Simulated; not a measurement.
# MgIn15O24: results and run times by method

The system is a supercell of composition MgIn15O24 with a charge of −1 per cell. A run at the HSE06 level (40 atoms, 1×1×1 shifted k mesh) took 23 s, on 8 threads of an Intel Xeon 6975P-C (Granite Rapids), building on an earlier run.

Cell: 40 atoms, edges of 8.910 Å, angles of 109.5°, 13.61 Å³ per atom. Single points with forces, run with an electronic-structure code. Settings: a 1×1×1 shifted k mesh; no spin polarisation. Each one ran with 8 threads of an Intel Xeon 6975P-C (Granite Rapids).
- LDA (plane waves to 420 eV with PAW (an earlier set)): 3.1 s; gap 3.45 eV, largest force 0.233 eV/Å
- PBE (plane waves to 550 eV with PAW (an earlier set)): 3.5 s; gap 3.56 eV, largest force 0.003 eV/Å
- r²SCAN (plane waves to 500 eV with PAW (an earlier set)): 5.6 s; gap 4.05 eV, largest force 0.173 eV/Å
- HSE06 (plane waves to 420 eV with PAW (an earlier set); started from an earlier run; also populations and analysis of states): 23 s; gap 5.01 eV, largest force 0.291 eV/Å

No ratio to PBE is drawn for r²SCAN or HSE06, since the runs differ in settings. From LDA to HSE06 the gap goes from 3.45 to 5.01 eV.

The HSE06 run was launched with `dft run input.yaml --threads 8 --pin off --max-ram 18841MiB --backend cpu --events-out ev --progress --plain --runs-dir out`.

Each time is the wall time of a single run on a shared host, where other jobs can slow it. The times of the program are those of a development build of December 2026. Gaps lie between the cell's highest filled and lowest empty level on the k mesh. The 1×1×1 mesh is coarse, and a denser one would cost more. The results hold for the settings shown, and need not be converged.
